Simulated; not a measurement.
C2H5FO: results and run times by method

C2H5FO (SMILES CC(O)F) has 9 atoms, and is taken here as neutral and with spin multiplicity 3, which need not be its ground state. A run at the PBE0/def2-TZVPD level (199 basis functions) took 9.0 s, on 2 threads of an Arm Neoverse V2.

Neighbour distances include: C–F 1.38 Å, C–O 1.37 Å, C–C 1.50 Å, O–H 0.96 Å. Single point, run with an electronic-structure code. Settings: def2-TZVPD (199 functions); unrestricted. PBE0 took 9.0 s on 2 threads of an Arm Neoverse V2. Result: energy −253.85728 hartree.

Another geometry was used too. Neighbour distances include: C–F 1.39 Å, C–O 1.37 Å, C–C 1.52 Å, O–H 0.96 Å. Single point, run with an electronic-structure code. Settings: def2-SVP (81 functions); unrestricted; no search from other starts. r²SCAN-D4 took 2.4 s on 2 threads of an Arm Neoverse V2. Result: energy −253.67317 hartree.

The PBE0/def2-TZVPD run was launched with:
    dft run input.yaml --threads 2 --pin off --max-ram 5220MiB --events-out events.jsonl --progress --plain --runs-dir runs

Times are wall-clock times, each measured once on a host shared with other jobs, which makes it rough. The times of the program are those of a development build of December 2026. Unless noted, its times include a search for a lower state from other starts. Results belong to these settings; their convergence is not shown here.
